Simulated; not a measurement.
# The cost of calculations on C2H3Se

C2H3Se (SMILES [CH]1C[Se]1) has 6 atoms, and is taken here as neutral and with spin multiplicity 2. A run at the CCSD(T)/def2-SVP level (75 basis functions) needed 35 s, on 1 thread of an AMD EPYC (Zen 3). Every run below took under a minute.

Neighbour distances: C–Se 1.89 to 2.03 Å, C–C 1.45 Å, C–H 1.09 to 1.10 Å. Single points, run with an electronic-structure code. Settings: unrestricted. Each run used 1 thread of an AMD EPYC (Zen 3).

| Method | Basis | Energy (hartree) | Correlation energy (hartree) | Wall time | Notes |
| --- | --- | --- | --- | --- | --- |
| MP2 | def2-TZVPP (152 functions) | −2477.84704 | −0.57862 | 18 s | 11 frozen orbitals |
| CCSD(T) | def2-SVP (75 functions) | −2477.40876 | −0.52746 | 35 s | 11 frozen orbitals |

No cost ratio is given, since the runs differ in settings.

Another geometry was used too. Neighbour distances: C–Se 1.86 to 1.99 Å, C–C 1.45 Å, C–H 1.08 to 1.09 Å. Single point, run with an electronic-structure code. Settings: def2-SVP (75 functions); unrestricted; no search from other starts. r²SCAN-D4 took 8.2 s on 1 thread of an AMD EPYC (Zen 3). Result: energy −2479.07289 hartree.

The CCSD(T)/def2-SVP run was launched with `dft run input.yaml --threads 1 --pin off --max-ram 2610MiB --events-out events.jsonl --progress --plain --runs-dir runs`.

Each time is the wall time of a single run on a shared host, where other jobs can slow it. The times of the program are those of a development build of December 2026. Unless noted, its times include a search for a lower state from other starts. Results belong to these settings; their convergence is not shown here.
